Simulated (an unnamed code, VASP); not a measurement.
# How long does HSE06 take for W16CuSe32?

The system is a slab of composition W16CuSe32. A run at the HSE06 level (49 atoms, 1×1×1 k mesh) needed 86 s in the unnamed code, on one NVIDIA GB200 GPU and 8 threads of an Arm Neoverse V2.

Cell: 49 atoms, edges of 13.081, 13.081 and 18.000 Å, angles of 90°, 90° and 120°. Single point with forces, populations and analysis of states, run with the unnamed code. Settings: plane waves to 420 eV with PAW; a 1×1×1 k mesh; spin-polarised. HSE06 took 86 s on one NVIDIA GB200 GPU and 8 threads of an Arm Neoverse V2. Result: largest force 0.589 eV/Å.

At one k point in this cell, the results of HSE06 may be off. The forces show that the atoms are well away from equilibrium.

The cell is the same as above. Single point with forces, stress and populations, run with VASP 6.6.1. Settings: plane waves to 520 eV with PAW (Cu, Se, W_sv); a 1×1×1 k mesh; spin-polarised; PBEsol. Result: largest force 0.071 eV/Å, net moment 0.99 μB.

The HSE06 run was launched with `dft run in.yaml --threads 8 --pin off --max-ram 118750MiB --runs-dir r --events-out ev --progress --plain --backend cuda --devices 0, --max-vram 170GiB`.

Times are wall-clock times, each measured once on a shared host, where other jobs can slow it. Other jobs may have used the GPU too. The unnamed code was a development build of December 2026, and later builds may differ in speed. With spin, its times can include a search for a lower state. Results belong to these settings; their convergence is not shown here.
